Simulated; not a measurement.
What PBE and CCSD(T) cost for CHISi

CHISi has 4 atoms, and is taken here as neutral and with spin multiplicity 1. A run at the CCSD(T)/def2-TZVPP level (137 basis functions) took 24 s, on 2 threads of an Arm Neoverse V2. Every run below took under a minute.

Neighbour distances: Si–I 2.40 Å, Si–C 1.65 Å, C–H 1.08 Å. Single points, computed with an electronic-structure code. Settings: def2-TZVPP (137 functions); core potential. Each one ran with 2 threads of an Arm Neoverse V2.

Method     Energy (hartree)  Correlation energy (hartree)  HOMO–LUMO gap (eV)  Wall time  Notes
PBE-D4     −625.62230        –                             –                   1.2 s
r²SCAN-D4  −625.88928        –                             –                   2.8 s
B3LYP-D4   −625.94378        –                             –                   1.8 s
PBE0-D4    −625.66457        –                             3.16                1.7 s
ωB97M-V    −625.76486        –                             –                   6.0 s
CCSD(T)    −624.72588        −0.78431                      –                   24 s       10 frozen orbitals

On like hardware and at like settings, r²SCAN-D4 took about 2.3 times as long as PBE-D4, ωB97M-V about 5.0 times and CCSD(T) about 20 times.

The CCSD(T) run was launched with:
    dft run in.yaml --threads 2 --pin off --events-out ev --progress --plain --max-ram 4352MiB

Each time is the wall time of a single run on a host shared with other jobs, which makes it rough. The times of the program are those of a development build of December 2026. Unless noted, its times include a search for a lower state from other starts. Results belong to these settings; their convergence is not shown here.
